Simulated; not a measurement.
# What B97M-V and r²SCANh cost for C4H8N2

C4H8N2 has 14 atoms, and is taken here with a charge of −1 and with spin multiplicity 2. A run at the r²SCANh/def2-TZVPD level (294 basis functions) finished in 16 s, on 4 threads of an Arm Neoverse V2. Every run below took under a minute.

Neighbour distances: C–N 1.39 to 1.70 Å, C–C 1.21 Å, C–H 0.81 to 1.32 Å. No bond of normal length joins C4H5N2, H, H and H, which come within 1.34 Å. The geometry need not be a minimum. Single point with forces, computed with an electronic-structure code. Settings: def2-TZVPD (294 functions); unrestricted. r²SCANh took 16 s on 4 threads of an Arm Neoverse V2. Result: energy −266.09670 hartree.

Another geometry was used too. Neighbour distances: C–N 1.28 to 1.53 Å, C–C 1.23 Å, C–H 0.62 to 1.11 Å. No bond of normal length joins C4H6N2, H and H, which come within 1.35 Å. The geometry need not be a minimum. Single point with forces, run with an electronic-structure code. Settings: x2c-TZVPPall (298 functions); unrestricted. B97M-V took 19 s on 4 threads of an Arm Neoverse V2. Result: energy −266.19060 hartree.

The r²SCANh/def2-TZVPD run was launched with `dft run in.yaml --threads 4 --pin off --events-out ev --progress --plain --max-ram 10444MiB`.

Times are wall-clock times, each measured once on a shared host, where other jobs can slow it. The times of the program are those of a development build of December 2026. Unless noted, its times include a search for a lower state from other starts. Results belong to these settings; their convergence is not shown here.
